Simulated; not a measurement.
The cost of calculations on NaLi2

NaLi2 has 3 atoms, and is taken here with a charge of +1 and with spin multiplicity 3, which need not be its ground state. A run at the PBE0/def2-TZVP level (60 basis functions) needed 0.65 s, on 4 threads of an Arm Neoverse V2. Every run below took under ten seconds.

Neighbour distances: Na–Li 3.07 to 3.63 Å, Li–Li 2.77 Å. Single points, computed with an electronic-structure code. Settings: def2-TZVP (60 functions); unrestricted; no search from other starts. Each one ran with 4 threads of an Arm Neoverse V2.

Method  Energy (hartree)  Wall time  Notes
PBE     −176.92892        0.65 s     started from an earlier run
r²SCAN  −177.05417        1.2 s      started from an earlier run
PBE0    −176.95375        0.65 s

No ratio to PBE is drawn for r²SCAN or PBE0, because of different settings or a start from an earlier run.

The PBE0 run was launched with:
    dft run in.yaml --threads 4 --pin off --events-out ev --progress --plain --max-ram 3916MiB

Times are wall-clock times, each measured once on a host shared with other jobs, which makes it rough. The times of the program are those of a development build of December 2026. Results belong to these settings; their convergence is not shown here.
